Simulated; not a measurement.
How long does CCSD(T) take for B2H2?

B2H2 has 4 atoms, and is taken here with a charge of +1 and with spin multiplicity 2. A run at the CCSD(T)/def2-QZVPP level (174 basis functions) took 10 s, on 4 threads of an Arm Neoverse V1.

Neighbour distances: B–B 1.53 Å, B–H 1.18 Å. Single points, run with an electronic-structure code.

Method    Basis                       Energy (hartree)  Correlation energy (hartree)  Wall time  Hardware                                            Notes
PBE       cc-pVDZ (38 functions)      −50.32536         –                             0.60 s     1 thread, AMD EPYC 7R13 (Zen 3)                     unrestricted
B97M-V    cc-pVDZ (38 functions)      −50.44301         –                             2.1 s      1 thread, AMD EPYC 7R13 (Zen 3)                     unrestricted
r²SCAN    cc-pVDZ (38 functions)      −50.38243         –                             1.3 s      1 thread, AMD EPYC 7R13 (Zen 3)                     unrestricted
HF        cc-pVDZ (38 functions)      −50.12109         –                             0.18 s     1 thread, AMD EPYC 7R13 (Zen 3)                     unrestricted
B3LYP     cc-pVDZ (38 functions)      −50.43450         –                             0.45 s     1 thread, AMD EPYC 7R13 (Zen 3)                     unrestricted
PBE0      cc-pVDZ (38 functions)      −50.34580         –                             0.45 s     1 thread, AMD EPYC 7R13 (Zen 3)                     unrestricted
ωB97M-V   cc-pVDZ (38 functions)      −50.39297         –                             1.4 s      1 thread, AMD EPYC 7R13 (Zen 3)                     unrestricted
B2PLYP    cc-pVDZ (38 functions)      −50.36321         –                             0.54 s     1 thread, AMD EPYC 7R13 (Zen 3)                     2 frozen orbitals; unrestricted
MP2       6-31G (22 functions)        −50.16421         −0.06399                      0.85 s     1 thread, AMD EPYC                                  2 frozen orbitals; unrestricted
RPA@PBE   cc-pVDZ (38 functions)      −50.35030         −0.23733                      0.91 s     1 thread, AMD EPYC 7R13 (Zen 3)                     2 frozen orbitals; unrestricted
CCSD(T)   cc-pVDZ (38 functions)      −50.25564         −0.13455                      0.66 s     1 thread, AMD EPYC 7R13 (Zen 3)                     2 frozen orbitals; unrestricted
CCSD(T)   def2-QZVPP (174 functions)  −50.30580         −0.16801                      10 s       4 threads, Arm Neoverse V1                          2 frozen orbitals; unrestricted
CCSDT(Q)  cc-pVDZ (38 functions)      −50.25645         −0.13536                      6.5 s      1 thread, AMD EPYC 7R13 (Zen 3)                     2 frozen orbitals; unrestricted
CCSDTQ    cc-pVDZ (38 functions)      −50.25647         −0.13538                      7.0 s      1 × NVIDIA H100 + 5 threads, AMD EPYC 7R13 (Zen 3)  2 frozen orbitals; unrestricted
full CI   cc-pVDZ (38 functions)      −50.25646         –                             10 s       1 × NVIDIA H100 + 5 threads, AMD EPYC 7R13 (Zen 3)  2 frozen orbitals; restricted open-shell

No ratio to PBE/cc-pVDZ is drawn for the higher levels, because of different hardware or settings or searches for a lower state. CCSDTQ/cc-pVDZ lies 0.83 millihartree below CCSD(T)/cc-pVDZ.

The CCSD(T)/def2-QZVPP run was launched with:
    dft run in.yaml --threads 4 --pin off --events-out ev --progress --plain --max-ram 9574MiB

Each time is the wall time of a single run on a shared host, where other jobs can slow it. The program was a development build of December 2026, and later builds may differ in speed. Unless noted, its times include a search for a lower state from other starts. Results belong to these settings; their convergence is not shown here.
